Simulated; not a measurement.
# The cost of calculations on C5H4BNS

C5H4BNS (SMILES N#CC1=CB(S)C=C1) has 12 atoms, and is taken here as neutral and with spin multiplicity 1. A run at the CCSD(T)/def2-SVP level (136 basis functions) needed 84 s, on 2 threads of an AMD EPYC (Zen 3). Every run below took under five minutes.

Neighbour distances include: B–S 1.78 Å, C–N 1.17 Å, C–C 1.35 to 1.51 Å, B–C 1.57 to 1.58 Å. Single points, computed with an electronic-structure code. Hardware for each run: 2 threads of an AMD EPYC (Zen 3).

| Method | Basis | Energy (hartree) | Correlation energy (hartree) | Wall time | Notes |
| --- | --- | --- | --- | --- | --- |
| MP2 | def2-TZVPP (315 functions) | −669.64564 | −1.22019 | 42 s | 12 frozen orbitals |
| CCSD(T) | def2-SVP (136 functions) | −669.08302 | −1.09419 | 84 s | 12 frozen orbitals |

No ratio is drawn from the two times, since the runs differ in settings.

Another geometry was used too. Neighbour distances include: B–S 1.76 Å, C–N 1.15 Å, C–C 1.34 to 1.49 Å, B–C 1.57 Å. Single point, run with an electronic-structure code. Settings: def2-SVP (136 functions); no search from other starts. r²SCAN-D4 took 6.6 s on 2 threads of an AMD EPYC (Zen 3). Result: energy −670.19305 hartree, HOMO–LUMO gap 2.20 eV.

The CCSD(T)/def2-SVP run was launched with `dft run input.yaml --threads 2 --pin off --max-ram 5220MiB --events-out events.jsonl --progress --plain --runs-dir runs`.

Times are wall-clock times, each measured once on a shared host, where other jobs can slow it. The times of the program are those of a development build of December 2026. Unless noted, its times include a search for a lower state from other starts. Results belong to these settings; their convergence is not shown here.
